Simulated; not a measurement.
# C2H7B2: results and run times by method

C2H7B2 has 11 atoms, and is taken here with a charge of +1 and with spin multiplicity 1. A run at the CCSD(T)/def2-SVP level (91 basis functions) finished in 3.9 s, on 2 threads of an Arm Neoverse V1. Every run below took under ten seconds.

Neighbour distances include: C–C 1.59 Å, B–C 1.50 to 1.73 Å, B–B 1.56 Å, C–H 1.09 to 1.10 Å. Single points, run with an electronic-structure code. Each one ran with 2 threads of an Arm Neoverse V1.

| Method | Basis | Energy (hartree) | Correlation energy (hartree) | Wall time | Notes |
| --- | --- | --- | --- | --- | --- |
| MP2 | def2-TZVPP (222 functions) | −129.44808 | −0.55087 | 3.9 s | 4 frozen orbitals |
| CCSD(T) | def2-SVP (91 functions) | −129.28171 | −0.52349 | 3.9 s | 4 frozen orbitals |

No ratio is drawn from the two times, since the runs differ in settings.

The CCSD(T)/def2-SVP run was launched with `dft run input.yaml --threads 2 --pin off --max-ram 4350MiB --events-out events.jsonl --progress --plain --runs-dir runs`.

Times are wall-clock times, each measured once on a shared host, where other jobs can slow it. The times of the program are those of a development build of December 2026. Unless noted, its times include a search for a lower state from other starts. The results hold for the settings shown, and need not be converged.
